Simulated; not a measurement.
# What LDA and r²SCAN cost for Ti6B12F

The system is a supercell of composition Ti6B12F. A run at the r²SCAN level (19 atoms, 4×4×3 k mesh) took 17 s, on 4 threads of an Intel Xeon Platinum 8488C (Sapphire Rapids). Every run below took under a minute.

Cell: 19 atoms, edges of 5.251, 5.251 and 6.448 Å, angles of 90°, 90° and 120°, 8.10 Å³ per atom. Single points with forces, computed with an electronic-structure code. Settings: a 4×4×3 k mesh; no spin polarisation. Hardware for each run: 4 threads of an Intel Xeon Platinum 8488C (Sapphire Rapids).

| Method | Basis | Gap (eV) | Largest force (eV/Å) | Wall time |
| --- | --- | --- | --- | --- |
| LDA | PAW (an earlier set), 420 eV | none | 0.214 | 9.8 s |
| PBEsol | PAW (an earlier set), 420 eV | none | 0.165 | 8.3 s |
| r²SCAN | PAW (an earlier set), 500 eV | none | 0.116 | 17 s |

No ratio to LDA is drawn for r²SCAN, since the runs differ in settings.

The r²SCAN run was launched with `dft run input.yaml --threads 4 --pin off --max-ram 9420MiB --backend cpu --events-out ev --progress --plain --runs-dir out`.

Times are wall-clock times, each measured once on a shared host, where other jobs can slow it. The program was a development build of December 2026, and later builds may differ in speed. The results hold for the settings shown, and need not be converged.
